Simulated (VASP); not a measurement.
# AmP: results and run times by method

The system is a crystal of composition AmP. A run at the HSE06 level (2 atoms, 6×6×6 k mesh) took 35 min in VASP, with 4 MPI ranks on an Intel Xeon 6975P-C (Granite Rapids).

Cell: 2 atoms, space group P-6m2, edges of 3.993, 3.993 and 3.672 Å, angles of 90°, 90° and 120°, 25.35 Å³ per atom. Single points with forces and stress, computed with VASP 6.6.1.
- PBE+U (plane waves to 500 eV with PAW (Am, P); 8×8×8 mesh; U = 2 eV on Am; no spin polarisation): 55 s with 1 MPI rank on an Intel Xeon Platinum 8559C (Emerald Rapids); no gap, pressure −10.1 GPa
- HSE06 (plane waves to 450 eV with PAW (Am, P); 6×6×6 mesh; spin-polarised; also populations and fields on a grid): 35 min with 4 MPI ranks on an Intel Xeon 6975P-C (Granite Rapids); no gap, pressure −1.7 GPa, net moment 6.01 μB

No cost ratio is given, since the runs differ in hardware and settings. The time of HSE06 includes a first step with PBE, which took 13 s.

Each step of the HSE06 run was launched with `mpirun -np 4 vasp_std > vasp.out`.

Each time is the wall time of a single run on a shared host, where other jobs can slow it. Some runs may not have reached the lowest state. Results belong to these settings; their convergence is not shown here.
